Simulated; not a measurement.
# How long does r²SCAN take for InGa3O3?

The system is a crystal of composition InGa3O3. A run at the r²SCAN level (7 atoms, 6×6×6 k mesh) took 63 s, on 1 thread of an Intel Xeon at 2.5 GHz (Skylake/Cascade Lake).

Cell: 7 atoms, space group R3m, edges of 4.999 Å, angles of 101°, 16.71 Å³ per atom. Single points with forces and stress, run with an electronic-structure code. Settings: a 6×6×6 k mesh; no spin polarisation. Each run used 1 thread of an Intel Xeon at 2.5 GHz (Skylake/Cascade Lake).
- PBE (plane waves to 420 eV with PAW): 24 s; gap 0.21 eV, pressure 0.0 GPa, largest force 0.017 eV/Å
- r²SCAN (plane waves to 500 eV with PAW): 63 s; gap 0.45 eV, pressure −4.3 GPa, largest force 0.266 eV/Å

No ratio is drawn from the two times, since the runs differ in settings.

The r²SCAN run was launched with `dft run input.yaml --threads 1 --pin off --max-ram 2560MiB --backend cpu --events-out ev --progress --plain --runs-dir out`.

Each time is the wall time of a single run on a shared host, where other jobs can slow it. The times of the program are those of a development build of December 2026. Gaps are read on the k mesh, which can miss the band edges. The results hold for the settings shown, and need not be converged.
